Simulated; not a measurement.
# Al14P13Cl3 at 6 levels of theory: results, times and hardware

Al14P13Cl3 has 30 atoms, and is taken here as neutral and with spin multiplicity 1. A run at the MP2/def2-SVP level (540 basis functions) took 22 s, on one NVIDIA H100 GPU and 4 threads of an AMD EPYC 7R13 (Zen 3), building on an earlier run. Every run below took under a minute.

Neighbour distances: Al–Cl 2.14 to 2.46 Å, Al–P 2.21 to 2.81 Å, Al–Al 2.62 to 3.02 Å. Single points, computed with an electronic-structure code. Settings: no search from other starts. Each run used one NVIDIA H100 GPU and 4 threads of an AMD EPYC 7R13 (Zen 3).
- PBE-D4 (def2-TZVP, 1110 functions; density fitting; started from an earlier run; also forces): 21 s; energy −9209.39760 hartree, HOMO–LUMO gap 0.25 eV, dipole 6.98 D
- r²SCAN-D4 (def2-TZVP, 1110 functions; density fitting; started from an earlier run): 23 s; energy −9212.98750 hartree, HOMO–LUMO gap 0.30 eV
- HF (STO-3G, 270 functions): 6.5 s; energy −9090.76074 hartree, HOMO–LUMO gap 5.40 eV
- BHLYP-D4 (def2-TZVP, 1110 functions; density fitting; started from an earlier run): 31 s; energy −9213.75800 hartree, HOMO–LUMO gap 2.28 eV
- PBE0-D4 (def2-TZVP, 1110 functions; density fitting; started from an earlier run): 32 s; energy −9210.15595 hartree, HOMO–LUMO gap 1.14 eV
- MP2 (def2-SVP, 540 functions; 150 frozen orbitals; started from an earlier run): 22 s; energy −9195.82055 hartree, correlation energy −2.81067 hartree

No ratio to PBE-D4/def2-TZVP is drawn for the higher levels, since the runs differ in settings.

The MP2/def2-SVP run was launched with `dft run in.yaml --threads 4 --pin off --events-out ev --progress --plain --max-ram 66560MiB --backend cuda --devices 0, --max-vram 37GiB`.

Times are wall-clock times, each measured once on a host shared with other jobs, which makes it rough. Other jobs may have used the GPU too. The program was a development build of December 2026, and later builds may differ in speed. Results belong to these settings; their convergence is not shown here.
